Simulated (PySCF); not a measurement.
# C8H4F3N at 2 levels of theory: results, times and hardware

C8H4F3N (SMILES N#CC12C=CC1(C(F)(F)F)C=C2) has 16 atoms, and is taken here as neutral and with spin multiplicity 1. An NMR calculation at the PBE0/pcSseg-1 level (224 basis functions) finished in 2.8 min in PySCF, on 1 thread of an Intel Xeon at 2.5 GHz.

Neighbour distances: C–F 1.33 to 1.34 Å, C–N 1.16 Å, C–C 1.34 to 1.57 Å, C–H 1.09 Å. NMR calculations, computed with PySCF 2.14.0 (with in-house routines). Settings: density fitting.
- KT2 (pcSseg-2, 488 functions): 3.3 min on 2 threads of an Intel Xeon Platinum 8259CL (Cascade Lake); mean C shielding 63.1 ppm, mean H shielding 24.31 ppm, HOMO–LUMO gap 4.43 eV
- PBE0 (pcSseg-1, 224 functions; continuum solvent, tetrahydrofuran): 2.8 min on 1 thread of an Intel Xeon at 2.5 GHz; mean C shielding 61.9 ppm, mean H shielding 24.05 ppm, HOMO–LUMO gap 6.65 eV

No cost ratio is given, since the runs differ in hardware and settings.

Times are wall-clock times, each measured once on a host shared with other jobs, which makes it rough. The results hold for the settings shown, and need not be converged.
